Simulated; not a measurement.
# C9H21Al: results and run times by method

C9H21Al (SMILES C[CH](C)[Al]([CH](C)C)[CH](C)C) has 31 atoms, and is taken here as neutral and with spin multiplicity 1. A run at the CCSD(T)/def2-TZVPP level (615 basis functions) took 4.3 min, on one NVIDIA H100 GPU and 4 threads of an AMD EPYC 7R13 (Zen 3). Every run below took under five minutes.

Neighbour distances: Al–C 1.98 Å, C–C 1.53 Å, C–H 1.09 to 1.10 Å. Single points, computed with an electronic-structure code. Settings: def2-TZVPP (615 functions). Hardware for each run: one NVIDIA H100 GPU and 4 threads of an AMD EPYC 7R13 (Zen 3).

| Method | Energy (hartree) | Correlation energy (hartree) | HOMO–LUMO gap (eV) | Dipole (D) | Wall time | Notes |
| --- | --- | --- | --- | --- | --- | --- |
| LDA | −593.71061 | – | 3.72 | – | 3.0 s |  |
| BLYP-D4 | −597.99569 | – | 3.96 | – | 3.0 s |  |
| B97M-V | −598.12541 | – | 4.31 | – | 4.1 s |  |
| r²SCAN-D4 | −597.92002 | – | 4.43 | 0.20 | 4.5 s | also forces |
| HSE06-D4 | −597.60048 | – | 5.16 | – | 4.5 s |  |
| PBE0-D4 | −597.63135 | – | 5.93 | – | 2.9 s |  |
| r²SCAN0-D4 | −597.89333 | – | 6.20 | – | 3.5 s |  |
| B2PLYP | −597.69768 | – | – | – | 5.5 s | 14 frozen orbitals |
| RPA@PBE | −597.83925 | −2.85441 | – | – | 5.5 s | 14 frozen orbitals |
| CCSD(T) | −596.94068 | −1.85954 | – | – | 4.3 min | 14 frozen orbitals |

No ratio to LDA is drawn for the higher levels, because of different settings or a GPU on a shared host.

The CCSD(T) run was launched with `dft run in.yaml --threads 4 --pin off --events-out ev --progress --plain --max-ram 41984MiB --backend cuda --devices 0, --max-vram 37GiB`.

Each time is the wall time of a single run on a shared host, where other jobs can slow it. Other jobs may have used the GPU too. The program was a development build of December 2026, and later builds may differ in speed. Unless noted, its times include a search for a lower state from other starts. The results hold for the settings shown, and need not be converged.
